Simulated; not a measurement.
# How long does r²SCAN take for NaSiNH3Br?

NaSiNH3Br (SMILES [SiH2]=[NH+][Na-][Br]) has 7 atoms, and is taken here as neutral and with spin multiplicity 1. A run at the r²SCAN-D4/def2-SVP level (94 basis functions) finished in 3.6 s, on 1 thread of an Arm Neoverse V1. Every run below took under ten seconds.

Neighbour distances include: Na–Br 2.51 Å, Si–N 1.62 Å, Na–N 2.40 Å, Si–H 1.45 to 1.46 Å. Single points, computed with an electronic-structure code. Each run used 1 thread of an Arm Neoverse V1.
- r²SCAN-D4 (def2-SVP, 94 functions; no search from other starts): 3.6 s; energy −3081.95163 hartree
- HF (STO-3G, 44 functions): 0.28 s; energy −3045.60913 hartree

No cost ratio is given, since the runs differ in settings.

The r²SCAN-D4/def2-SVP run was launched with `dft run input.yaml --threads 1 --pin off --max-ram 2610MiB --events-out events.jsonl --progress --plain --runs-dir runs`.

Times are wall-clock times, each measured once on a host shared with other jobs, which makes it rough. The program was a development build of December 2026, and later builds may differ in speed. Unless noted, its times include a search for a lower state from other starts. Results belong to these settings; their convergence is not shown here.
